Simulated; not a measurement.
# B31SnAs32 at 2 levels of theory: results, times and hardware

The system is a supercell of composition B31SnAs32 with a charge of +1 per cell. A run at the HSE06 level (64 atoms, 1×1×1 shifted k mesh) needed 16 s, on one NVIDIA GB200 GPU and 8 threads of an Arm Neoverse V2.

Cell: 64 atoms, edges of 9.536 Å, angles of 90°, 13.55 Å³ per atom. Single points with forces, populations and analysis of states, run with an electronic-structure code. Settings: a 1×1×1 shifted k mesh; no spin polarisation; symmetry off. Each run used one NVIDIA GB200 GPU and 8 threads of an Arm Neoverse V2.
- r²SCAN (plane waves to 500 eV with PAW): 3.1 s; gap 2.08 eV, largest force 0.281 eV/Å
- HSE06 (plane waves to 420 eV with PAW): 16 s; largest force 0.225 eV/Å

No cost ratio is given, since the runs differ in settings. At one k point in this cell, the results of HSE06 may be off.

The HSE06 run was launched with `dft run in.yaml --threads 8 --pin off --max-ram 118750MiB --runs-dir r --events-out ev --progress --plain --backend cuda --devices 0, --max-vram 170GiB`.

Times are wall-clock times, each measured once on a host shared with other jobs, which makes it rough. Other jobs may have used the GPU too. The times of the program are those of a development build of December 2026. Gaps lie between the cell's highest filled and lowest empty level on the k mesh. The results hold for the settings shown, and need not be converged.
